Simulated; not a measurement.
# Timings for CH2BClSi: HF and r²SCAN

CH2BClSi (SMILES [SiH2]=C=BCl) has 6 atoms, and is taken here as neutral and with spin multiplicity 1. A run at the r²SCAN-D4/def2-SVP level (74 basis functions) finished in 1.6 s, on 1 thread of an Arm Neoverse V2. Every run below took under ten seconds.

Neighbour distances: B–Cl 1.66 Å, Si–C 1.74 Å, B–C 1.36 Å, Si–H 1.47 Å. Single points, run with an electronic-structure code. Each run used 1 thread of an Arm Neoverse V2.
- r²SCAN-D4 (def2-SVP, 74 functions; no search from other starts): 1.6 s; energy −813.40740 hartree
- HF (STO-3G, 30 functions): 0.12 s; energy −802.98778 hartree

No cost ratio is given, since the runs differ in settings.

The r²SCAN-D4/def2-SVP run was launched with `dft run input.yaml --threads 1 --pin off --max-ram 2610MiB --events-out events.jsonl --progress --plain --runs-dir runs`.

Each time is the wall time of a single run on a shared host, where other jobs can slow it. The times of the program are those of a development build of December 2026. Unless noted, its times include a search for a lower state from other starts. Results belong to these settings; their convergence is not shown here.
